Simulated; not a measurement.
# Si4Br3: results and run times by method

The system is a crystal of composition Si4Br3. A run at the r²SCAN level (14 atoms, 6×6×4 k mesh) finished in 1.8 min, on 1 thread of an Arm Neoverse V2. Every run below took under five minutes.

Starting cell: 14 atoms, space group P-31m, edges of 6.650, 6.650 and 9.800 Å, angles of 90°, 90° and 120°, 26.81 Å³ per atom. Relaxation of cell and atoms, run with an electronic-structure code. Settings: plane waves to 420 eV with PAW; a 3×3×2 k mesh; no spin polarisation. PBE took 86 s on 1 thread of an Arm Neoverse V2. Result: relaxed volume 33.65 Å³/atom, gap 0.03 eV.

Another cell: 14 atoms, space group P-31m, edges of 6.732, 6.732 and 13.576 Å, angles of 90°, 90° and 120°, 38.07 Å³ per atom. Single point with forces and stress, run with an electronic-structure code. Settings: plane waves to 500 eV with PAW; a 6×6×4 k mesh; no spin polarisation. r²SCAN took 1.8 min on 1 thread of an Arm Neoverse V2. Result: no gap, pressure −0.9 GPa, largest force 0.231 eV/Å.

The r²SCAN run was launched with `dft run input.yaml --threads 1 --pin off --max-ram 2560MiB --backend cpu --events-out ev --progress --plain --runs-dir out`.

Each time is the wall time of a single run on a shared host, where other jobs can slow it. The program was a development build of December 2026, and later builds may differ in speed. Gaps are read on the k mesh, which can miss the band edges. The results hold for the settings shown, and need not be converged.
